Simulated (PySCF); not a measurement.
# The cost of calculations on TbH4O2

TbH4O2 has 7 atoms, and is taken here with a charge of +3 and with spin multiplicity 1. A run at the B3LYP level (81 basis functions) took 3.6 s in PySCF, on 2 threads of an Arm Neoverse V1, building on an earlier run. Every run below took under ten seconds.

Neighbour distances: Tb–O 2.22 to 2.23 Å, O–H 0.99 Å. Single points with forces, computed with PySCF 2.14.0. Settings: Tb lcecp-1-SVP with ECP54, O def2-SVP, H def2-SVP (81 functions); density fitting; 8 f electrons in the core, outside the multiplicity; started from an earlier run. Each one ran with 2 threads of an Arm Neoverse V1.

| Method | Energy (hartree) | HOMO–LUMO gap (eV) | Wall time |
| --- | --- | --- | --- |
| r²SCAN | −187.97277 | 6.10 | 5.6 s |
| B3LYP | −188.04539 | 7.28 | 3.6 s |

No ratio is drawn from the two times, because of a start from an earlier run.

The B3LYP run was launched with `OMP_NUM_THREADS=2 python run.py`.

Each time is the wall time of a single run on a host shared with other jobs, which makes it rough. The results hold for the settings shown, and need not be converged.
